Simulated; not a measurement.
# How long does PBE0 take for TiCl3F?

TiCl3F has 5 atoms, and is taken here as neutral and with spin multiplicity 3, which need not be its ground state. A run at the PBE0-D4/def2-TZVP level (187 basis functions) needed 22 s, on 4 threads of an Arm Neoverse V2. Every run below took under a minute.

Neighbour distances: Ti–Cl 2.18 Å, Ti–F 1.73 Å. Single points, computed with an electronic-structure code. Settings: def2-TZVP (187 functions); unrestricted; no search from other starts. Each one ran with 4 threads of an Arm Neoverse V2.

| Method | Energy (hartree) | Wall time | Notes |
| --- | --- | --- | --- |
| PBE-D4 | −2329.28293 | 10 s | started from an earlier run |
| r²SCAN-D4 | −2329.99229 | 27 s | started from an earlier run |
| PBE0-D4 | −2329.38998 | 22 s |  |

No ratio to PBE-D4 is drawn for r²SCAN-D4 or PBE0-D4, because of different settings or a start from an earlier run.

The PBE0-D4 run was launched with `dft run in.yaml --threads 4 --pin off --events-out ev --progress --plain --max-ram 3916MiB`.

Each time is the wall time of a single run on a shared host, where other jobs can slow it. The program was a development build of December 2026, and later builds may differ in speed. The results hold for the settings shown, and need not be converged.
